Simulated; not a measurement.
# Timings for C6H9FN: HF and r²SCAN

C6H9FN (SMILES C#[N+]CC(F)=CCC) has 17 atoms, and is taken here with a charge of +1 and with spin multiplicity 1. A run at the r²SCAN-D4/def2-SVP level (157 basis functions) needed 1.9 s, on 4 threads of an Arm Neoverse V2. Every run below took under ten seconds.

Neighbour distances: C–F 1.35 Å, C–N 1.14 to 1.37 Å, C–C 1.32 to 1.53 Å, C–H 1.06 to 1.10 Å. Single points, run with an electronic-structure code. Hardware for each run: 4 threads of an Arm Neoverse V2.
- r²SCAN-D4 (def2-SVP, 157 functions; no search from other starts): 1.9 s; energy −387.79815 hartree
- HF (STO-3G, 49 functions): 0.18 s; energy −381.16179 hartree

No cost ratio is given, since the runs differ in settings.

The r²SCAN-D4/def2-SVP run was launched with `dft run input.yaml --threads 4 --pin off --max-ram 7830MiB --events-out events.jsonl --progress --plain --runs-dir runs`.

Each time is the wall time of a single run on a shared host, where other jobs can slow it. The program was a development build of December 2026, and later builds may differ in speed. Unless noted, its times include a search for a lower state from other starts. Results belong to these settings; their convergence is not shown here.
